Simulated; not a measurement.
# Timings for C5H4ClN3: r²SCAN, CCSD(T) and more

C5H4ClN3 (SMILES Cn1cnc(C#N)c1Cl) has 13 atoms, and is taken here as neutral and with spin multiplicity 1. A run at the CCSD(T)/def2-SVP level (150 basis functions) needed 41 s, on 4 threads of an Arm Neoverse V1. Every run below took under a minute.

Neighbour distances: C–Cl 1.71 Å, C–N 1.16 to 1.45 Å, C–C 1.39 to 1.43 Å, C–H 1.09 to 1.10 Å. Single points, computed with an electronic-structure code. Each run used 4 threads of an Arm Neoverse V1.
- MP2 (def2-TZVPP, 346 functions; 13 frozen orbitals): 11 s; energy −816.19228 hartree, correlation energy −1.56335 hartree
- CCSD(T) (def2-SVP, 150 functions; 13 frozen orbitals): 41 s; energy −815.42618 hartree, correlation energy −1.35523 hartree

No cost ratio is given, since the runs differ in settings.

Another geometry was used too. Neighbour distances: C–Cl 1.70 Å, C–N 1.15 to 1.44 Å, C–C 1.38 to 1.40 Å, C–H 1.07 to 1.09 Å. Single point, computed with an electronic-structure code. Settings: def2-SVP (150 functions); no search from other starts. r²SCAN-D4 took 2.3 s on 4 threads of an Arm Neoverse V1. Result: energy −816.73275 hartree.

The CCSD(T)/def2-SVP run was launched with `dft run input.yaml --threads 4 --pin off --max-ram 7830MiB --events-out events.jsonl --progress --plain --runs-dir runs`.

Times are wall-clock times, each measured once on a shared host, where other jobs can slow it. The times of the program are those of a development build of December 2026. Unless noted, its times include a search for a lower state from other starts. Results belong to these settings; their convergence is not shown here.
